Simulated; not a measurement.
What PBE and CCSD(T) cost for C5H7F

C5H7F (SMILES CC=C=C(C)F) has 13 atoms, and is taken here as neutral and with spin multiplicity 1. A run at the CCSD(T)/def2-TZVPP level (284 basis functions) finished in 4.9 min, on 4 threads of an Arm Neoverse V1. Every run below took under ten minutes.

Neighbour distances: C–F 1.36 Å, C–C 1.30 to 1.50 Å, C–H 1.09 Å. Single points, run with an electronic-structure code. Hardware for each run: 4 threads of an Arm Neoverse V1.

Method     Basis                       Energy (hartree)  Correlation energy (hartree)  HOMO–LUMO gap (eV)  Dipole (D)  Wall time  Notes
PBE-D4     def2-TZVPP (284 functions)  −294.29317        –                             4.65                1.82        2.9 s      also forces
r²SCAN-D4  def2-TZVPP (284 functions)  −294.48262        –                             5.08                1.90        4.9 s      also forces
B3LYP-D4   def2-TZVPP (284 functions)  −294.66681        –                             6.48                1.95        5.5 s      also forces
PBE0-D4    def2-TZVPP (284 functions)  −294.31278        –                             6.91                –           2.9 s
ωB97X-V    def2-TZVPP (284 functions)  −294.54889        –                             11.51               –           8.0 s
B2PLYP     def2-TZVPP (284 functions)  −294.40741        –                             –                   –           6.5 s      6 frozen orbitals
MP2        def2-QZVPP (552 functions)  −294.05597        −1.13776                      –                   –           35 s       6 frozen orbitals
CCSD(T)    def2-TZVPP (284 functions)  −294.05546        −1.15016                      –                   –           4.9 min    6 frozen orbitals

With matching settings and hardware, r²SCAN-D4/def2-TZVPP took about 1.7 times as long as PBE-D4/def2-TZVPP, and B3LYP-D4/def2-TZVPP about 1.9 times. No ratio to PBE-D4/def2-TZVPP is drawn for the other higher levels, since the runs differ in settings.

The CCSD(T)/def2-TZVPP run was launched with:
    dft run in.yaml --threads 4 --pin off --events-out ev --progress --plain --max-ram 10444MiB

Each time is the wall time of a single run on a shared host, where other jobs can slow it. The times of the program are those of a development build of December 2026. Unless noted, its times include a search for a lower state from other starts. The results hold for the settings shown, and need not be converged.
